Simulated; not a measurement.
# Y5ScO9 at 4 levels of theory: results, times and hardware

The system is a crystal of composition Y5ScO9. A run at the HSE06 level (15 atoms, 4×4×2 k mesh) took 94 s, on one NVIDIA H100 GPU and 2 threads of an AMD EPYC 7R13 (Zen 3).

Cell: 15 atoms, space group Cm, edges of 7.133, 7.133 and 8.535 Å, angles of 100.8°, 100.8° and 28°, 13.32 Å³ per atom. Single points with forces, stress and bands on a path, run with an electronic-structure code. Settings: no spin polarisation. Hardware for each run: one NVIDIA H100 GPU and 2 threads of an AMD EPYC 7R13 (Zen 3).
- PBE (plane waves to 420 eV with PAW; 8×8×4 mesh): 25 s; gap 3.91 eV, pressure 2.5 GPa, largest force 0.054 eV/Å
- r²SCAN (plane waves to 500 eV with PAW; 8×8×4 mesh): 21 s; gap 4.42 eV, pressure 0.0 GPa, largest force 0.003 eV/Å
- HSE06 (plane waves to 420 eV with PAW; 4×4×2 mesh; also fields on a grid): 94 s; gap 5.50 eV, pressure −1.1 GPa, largest force 0.102 eV/Å
- PBE0 (plane waves to 420 eV with PAW; 4×4×2 mesh): 1.7 min; gap 6.25 eV, pressure −1.1 GPa, largest force 0.098 eV/Å

No ratio to PBE is drawn for r²SCAN, HSE06 or PBE0, since the runs differ in settings.

Starting cell: 15 atoms, space group Cm, edges of 7.179, 7.179 and 8.582 Å, angles of 101°, 101° and 27.9°, 13.54 Å³ per atom. Relaxation of cell and atoms, run with an electronic-structure code. Settings: plane waves to 500 eV with PAW; an 8×8×4 k mesh; no spin polarisation. r²SCAN took 2.2 min on one NVIDIA H100 GPU and 2 threads of an AMD EPYC 7R13 (Zen 3). Result: relaxed volume 13.32 Å³/atom, gap 4.42 eV.

Each time is the wall time of a single run on a shared host, where other jobs can slow it. Other jobs may have used the GPU too. The times of the program are those of a development build of December 2026. Gaps are read on the k mesh, which can miss the band edges. The results hold for the settings shown, and need not be converged.
